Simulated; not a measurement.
C2H8GaN at 12 levels of theory: results, times and hardware

C2H8GaN (SMILES C[N](C)[GaH2]) has 12 atoms, and is taken here as neutral and with spin multiplicity 1. A run at the CCSD(T)/def2-TZVPP level (253 basis functions) finished in 3.2 min, on 4 threads of an Arm Neoverse V1. Every run below took under five minutes.

Neighbour distances: Ga–N 1.82 Å, C–N 1.44 Å, Ga–H 1.56 Å, C–H 1.09 to 1.10 Å. Single points, run with an electronic-structure code. Hardware for each run: 4 threads of an Arm Neoverse V1.

Method     Basis                       Energy (hartree)  Correlation energy (hartree)  HOMO–LUMO gap (eV)  Dipole (D)  Wall time  Notes
LDA        def2-TZVPP (253 functions)  −2056.41754       –                             3.53                –           1.6 s
revPBE-D4  def2-TZVPP (253 functions)  −2060.51547       –                             3.65                –           2.7 s
B97M-V     def2-TZVPP (253 functions)  −2060.29976       –                             3.93                –           11 s
r²SCAN-D4  def2-TZVPP (253 functions)  −2060.58098       –                             4.04                0.93        5.5 s      also forces
HSE06-D4   def2-TZVPP (253 functions)  −2060.25072       –                             4.75                –           3.6 s
LC-ωPBE    def2-TZVPP (253 functions)  −2060.34478       –                             10.17               –           3.0 s
PBE0-D4    def2-TZVPP (253 functions)  −2060.26014       –                             5.51                –           3.2 s
B2PLYP     def2-TZVPP (253 functions)  −2060.18431       –                             –                   –           6.0 s      12 frozen orbitals
MP2        def2-QZVPP (500 functions)  −2059.26742       −1.09121                      –                   –           27 s       12 frozen orbitals
RPA@PBE    def2-TZVPP (253 functions)  −2059.39517       −1.33029                      –                   –           6.0 s      12 frozen orbitals
CCSD(T)    def2-TZVPP (253 functions)  −2059.00261       −0.87391                      –                   –           3.2 min    12 frozen orbitals

At the same numerical settings on the same kind of machine, B2PLYP/def2-TZVPP took about 3.9 times as long as LDA/def2-TZVPP, RPA@PBE/def2-TZVPP about 3.9 times and CCSD(T)/def2-TZVPP about 120 times. No ratio to LDA/def2-TZVPP is drawn for r²SCAN-D4/def2-TZVPP or MP2/def2-QZVPP, since the runs differ in settings.

Neighbour distances at the start: Ga–N 1.82 Å, C–N 1.45 Å, Ga–H 1.55 Å, C–H 1.10 Å. Geometry optimisations, run with an electronic-structure code. Settings: def2-SVP (114 functions); no search from other starts.

Method     Energy (hartree)  HOMO–LUMO gap (eV)  Dipole (D)  Wall time  Hardware
r²SCAN-D4  −2060.18378       4.07                1.02        6.5 s      4 threads, Arm Neoverse V2
B3LYP-D4   −2060.34315       5.08                0.93        11 s       2 threads, Arm Neoverse V1

No cost ratio is given, since the runs differ in hardware.

The CCSD(T)/def2-TZVPP run was launched with:
    dft run in.yaml --threads 4 --pin off --events-out ev --progress --plain --max-ram 10444MiB

Each time is the wall time of a single run on a shared host, where other jobs can slow it. The program was a development build of December 2026, and later builds may differ in speed. Unless noted, its times include a search for a lower state from other starts. The results hold for the settings shown, and need not be converged.
